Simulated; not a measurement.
# How long does PBE0 take for C2H4FNa?

C2H4FNa has 8 atoms, and is taken here as neutral and with spin multiplicity 3, which need not be its ground state. A run at the PBE0/def2-TZVPD level (185 basis functions) finished in 29 s, on 1 thread of an Arm Neoverse V1. Every run below took under a minute.

Neighbour distances: Na–F 1.89 Å, Na–C 2.84 Å, C–C 1.34 Å, C–H 1.10 Å. Single point, run with an electronic-structure code. Settings: def2-TZVPD (185 functions); unrestricted. PBE0 took 29 s on 1 thread of an Arm Neoverse V1. Result: energy −340.38837 hartree.

Another geometry was used too. Neighbour distances: Na–F 1.75 Å, Na–C 2.76 to 2.83 Å, C–C 1.32 Å, C–H 1.08 Å. Single point, run with an electronic-structure code. Settings: def2-SVP (77 functions); unrestricted; no search from other starts. r²SCAN-D4 took 4.8 s on 1 thread of an Arm Neoverse V1. Result: energy −340.27747 hartree.

The PBE0/def2-TZVPD run was launched with `dft run input.yaml --threads 1 --pin off --max-ram 2610MiB --events-out events.jsonl --progress --plain --runs-dir runs`.

Times are wall-clock times, each measured once on a host shared with other jobs, which makes it rough. The program was a development build of December 2026, and later builds may differ in speed. Unless noted, its times include a search for a lower state from other starts. Results belong to these settings; their convergence is not shown here.
